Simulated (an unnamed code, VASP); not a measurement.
# What PBE and HSE06 cost for LaAs

The system is a crystal of composition LaAs. A run at the HSE06 level (4 atoms, 6×6×4 k mesh) needed 1.9 min in the unnamed code, on 2 threads of an Arm Neoverse V2.

Cell: 4 atoms, space group P6_3/mmc, edges of 4.275, 4.275 and 7.449 Å, angles of 90°, 90° and 120°, 29.47 Å³ per atom. Single points with forces, stress, populations and fields on a grid, run with the unnamed code. Settings: no spin polarisation. Each one ran with 2 threads of an Arm Neoverse V2.
- PBE (plane waves to 420 eV with PAW; 8×8×6 mesh; also bands on a path, DOS and Bader charges): 29 s; no gap, pressure 0.0 GPa
- r²SCAN (plane waves to 500 eV with PAW; 8×8×6 mesh): 15 s; no gap, pressure 0.1 GPa
- HSE06 (plane waves to 420 eV with PAW; 6×6×4 mesh): 1.9 min; no gap, pressure −0.4 GPa

No ratio to PBE is drawn for r²SCAN or HSE06, since the runs differ in settings.

Starting cell: 4 atoms, space group P6_3/mmc, edges of 4.322, 4.322 and 7.584 Å, angles of 90°, 90° and 120°, 30.67 Å³ per atom. Relaxation of cell and atoms, computed with VASP 6.6.1. Settings: plane waves to 500 eV with PAW (As, La); a 6×6×2 k mesh; no spin polarisation. HSE06 result: relaxed volume 30.43 Å³/atom, gap 0.15 eV.

Starting cell: 4 atoms, space group P6_3/mmc, edges of 5.214, 5.214 and 6.148 Å, angles of 90°, 90° and 120°, 36.19 Å³ per atom. Relaxations of cell and atoms, run with the unnamed code. Settings: a 6×6×4 k mesh; no spin polarisation. Hardware for each run: 2 threads of an Intel Xeon at 2.5 GHz (Skylake/Cascade Lake).
- LDA (plane waves to 420 eV with PAW; also fields on a grid): 52 s; relaxed volume 34.02 Å³/atom, gap 0.01 eV
- r²SCAN (plane waves to 500 eV with PAW): 61 s; relaxed volume 36.12 Å³/atom, gap 0.43 eV

The HSE06 (unnamed code) run was launched with `dft run input.yaml --threads 2 --pin off --max-ram 2662MiB --backend cpu --events-out ev --progress --plain --runs-dir out`.

Each time is the wall time of a single run on a shared host, where other jobs can slow it. The times of the unnamed code are those of a development build of December 2026. Gaps are read on the k mesh, which can miss the band edges. The results hold for the settings shown, and need not be converged.
